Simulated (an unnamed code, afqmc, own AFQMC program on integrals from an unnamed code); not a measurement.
# How long does AFQMC/CISD take for NbOF2?

NbOF2 has 4 atoms, and is taken here as neutral and with spin multiplicity 4, which need not be its ground state. A run at the AFQMC/CISD/def2-TZVP level (133 basis functions) needed 7.7 min in afqmc, on one NVIDIA H100 GPU and 2 threads of an AMD EPYC 7R13 (Zen 3), building on an earlier run.

Neighbour distances: Nb–F 1.88 Å, Nb–O 1.93 Å. Single points, run with the unnamed code. Settings: unrestricted; core potential.

| Method | Basis | Energy (hartree) | Correlation energy (hartree) | Notes |
| --- | --- | --- | --- | --- |
| PBE | def2-TZVP (133 functions) | −331.81316 | – |  |
| r²SCAN | def2-TZVP (133 functions) | −331.97326 | – |  |
| B3LYP | def2-TZVP (133 functions) | −332.07331 | – |  |
| PBE0 | def2-TZVP (133 functions) | −331.76939 | – |  |
| ωB97M-V | def2-TZVP (133 functions) | −331.89377 | – |  |
| B2PLYP | def2-TZVP (133 functions) | −331.73000 | – | 7 frozen orbitals |
| CCSD(T) | def2-TZVPP (149 functions) | −331.19519 | −0.84770 | 7 frozen orbitals |
| CCSD(T) | def2-QZVPP (252 functions) | −331.28207 | −0.91881 | 7 frozen orbitals |

No ratio to PBE/def2-TZVP is drawn for the higher levels, because of different hardware or settings or searches for a lower state.

The geometry is the same as above. Single point, run with afqmc (an in-house AFQMC program). Settings: def2-TZVP (133 functions); unrestricted; 25 correlated electrons; integrals made beforehand. AFQMC/CISD (phaseless, with the CISD trial state; statistical error 0.43 millihartree; time includes a release of the constraint) took 7.7 min on one NVIDIA H100 GPU and 2 threads of an AMD EPYC 7R13 (Zen 3). Result: energy −331.17675 hartree.

Neighbour distances at the start: Nb–F 1.99 to 2.00 Å, Nb–O 1.86 Å. Geometry optimisation, computed with the unnamed code. Settings: def2-SVP (73 functions); unrestricted; core potential; PBE0. Result: energy −331.41836 hartree, dipole 1.06 D.

The AFQMC/CISD/def2-TZVP run was launched with `afqmc ham --method phaseless --trial cisd --walkers 500 --populations 10 --least-time 60 --time-step 0.005 --steps-per-block 50 --equilibration-blocks 40 --max-blocks 4000 --target-error 0.0003 --factor-cut 1e-05 --start spin_pure --seed 4967 --release-times 0.24,0.48,0.8,1.2 --release-step 0.04 --release-every 5 --taylor-order 6`.

Each time is the wall time of a single run on a host shared with other jobs, which makes it rough. Other jobs may have used the GPU too. The results hold for the settings shown, and need not be converged.
